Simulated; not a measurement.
# Timings for BSi2PH8: HF and r²SCAN

BSi2PH8 (SMILES [SiH2+][BH2-]P[SiH3]) has 12 atoms, and is taken here as neutral and with spin multiplicity 1. A run at the r²SCAN-D4/def2-SVP level (108 basis functions) finished in 0.90 s, on 2 threads of an Intel Xeon 6975P-C (Granite Rapids). Every run below took under ten seconds.

Neighbour distances include: Si–P 2.22 Å, B–P 2.04 Å, B–Si 1.92 Å, P–H 1.40 Å. Single points, run with an electronic-structure code. Each run used 2 threads of an Intel Xeon 6975P-C (Granite Rapids).

| Method | Basis | Energy (hartree) | HOMO–LUMO gap (eV) | Wall time | Notes |
| --- | --- | --- | --- | --- | --- |
| r²SCAN-D4 | def2-SVP (108 functions) | −949.54175 | 3.10 | 0.90 s | no search from other starts |
| HF | STO-3G (40 functions) | −937.09835 | – | 0.12 s |  |

No ratio is drawn from the two times, since the runs differ in settings.

The r²SCAN-D4/def2-SVP run was launched with `dft run input.yaml --threads 2 --pin off --max-ram 4350MiB --events-out events.jsonl --progress --plain --runs-dir runs`.

Times are wall-clock times, each measured once on a shared host, where other jobs can slow it. The program was a development build of December 2026, and later builds may differ in speed. Unless noted, its times include a search for a lower state from other starts. Results belong to these settings; their convergence is not shown here.
